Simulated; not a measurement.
# CaRu2O5 at 2 levels of theory: results, times and hardware

The system is a crystal of composition CaRu2O5. A run at the r²SCAN level (8 atoms, 8×8×6 k mesh) finished in 1.8 min, on 1 thread of an Intel Xeon Platinum 8488C (Sapphire Rapids). Every run below took under five minutes.

Cell: 8 atoms, space group P4/mmm, edges of 4.106, 4.106 and 6.431 Å, angles of 90°, 13.55 Å³ per atom. Single points with forces, stress and populations, run with an electronic-structure code. Settings: spin-polarised. Hardware for each run: 1 thread of an Intel Xeon Platinum 8488C (Sapphire Rapids).
- PBE (plane waves to 420 eV with PAW; 6×6×4 mesh): 35 s; no gap, pressure −0.1 GPa, largest force 0.046 eV/Å, net moment 1.28 μB
- r²SCAN (plane waves to 500 eV with PAW; 8×8×6 mesh): 1.8 min; no gap, pressure −3.6 GPa, largest force 0.426 eV/Å, net moment 2.07 μB

No cost ratio is given, since the runs differ in settings.

The r²SCAN run was launched with `dft run input.yaml --threads 1 --pin off --max-ram 2560MiB --backend cpu --events-out ev --progress --plain --runs-dir out`.

Times are wall-clock times, each measured once on a host shared with other jobs, which makes it rough. The program was a development build of December 2026, and later builds may differ in speed. With spin, its times can include a search for a lower state. Some runs may not have reached the lowest state. Results belong to these settings; their convergence is not shown here.
